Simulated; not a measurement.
# LiSiNHF: results and run times by method

LiSiNHF has 5 atoms, and is taken here with a charge of +1 and with spin multiplicity 2. A run at the r²SCAN-D4/def2-SVP level (60 basis functions) needed 11 s, on 1 thread of an Intel Xeon at 2.5 GHz (Skylake/Cascade Lake). Every run below took under a minute.

Neighbour distances: Si–N 1.59 Å, Li–F 1.62 Å, Si–H 1.45 Å. No bond of normal length joins LiF and SiNH, which come within 2.88 Å. Single points, computed with an electronic-structure code. Settings: unrestricted. Each one ran with 1 thread of an Intel Xeon at 2.5 GHz (Skylake/Cascade Lake).
- r²SCAN-D4 (def2-SVP, 60 functions; no search from other starts): 11 s; energy −451.51096 hartree
- HF (STO-3G, 25 functions): 6.6 s; energy −444.95468 hartree

No ratio is drawn from the two times, since the runs differ in settings. ⟨S²⟩ of the unrestricted determinant reaches 1.39, against 0.75 for a pure spin state. A busy host probably lengthened the run of HF/STO-3G.

The r²SCAN-D4/def2-SVP run was launched with `dft run input.yaml --threads 1 --pin off --max-ram 2610MiB --events-out events.jsonl --progress --plain --runs-dir runs`.

Times are wall-clock times, each measured once on a shared host, where other jobs can slow it. The program was a development build of December 2026, and later builds may differ in speed. Unless noted, its times include a search for a lower state from other starts. The results hold for the settings shown, and need not be converged.
